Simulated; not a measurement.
What HF and r²SCAN cost for C3H4BBrN2

C3H4BBrN2 (SMILES Bc1ncc(Br)[nH]1) has 11 atoms, and is taken here as neutral and with spin multiplicity 1. A run at the r²SCAN-D4/def2-SVP level (136 basis functions) needed 3.3 s, on 2 threads of an Arm Neoverse V2.

Neighbour distances include: C–Br 1.87 Å, C–N 1.33 to 1.38 Å, C–C 1.38 Å, B–C 1.52 Å. Single points, run with an electronic-structure code. Hardware for each run: 2 threads of an Arm Neoverse V2.

Method     Basis                     Energy (hartree)  HOMO–LUMO gap (eV)  Wall time  Notes
r²SCAN-D4  def2-SVP (136 functions)  −2824.56686       3.63                3.3 s      no search from other starts
HF         STO-3G (52 functions)     −2791.03899       –                   0.34 s

No cost ratio is given, since the runs differ in settings.

The r²SCAN-D4/def2-SVP run was launched with:
    dft run input.yaml --threads 2 --pin off --max-ram 5220MiB --events-out events.jsonl --progress --plain --runs-dir runs

Each time is the wall time of a single run on a shared host, where other jobs can slow it. The program was a development build of December 2026, and later builds may differ in speed. Unless noted, its times include a search for a lower state from other starts. The results hold for the settings shown, and need not be converged.
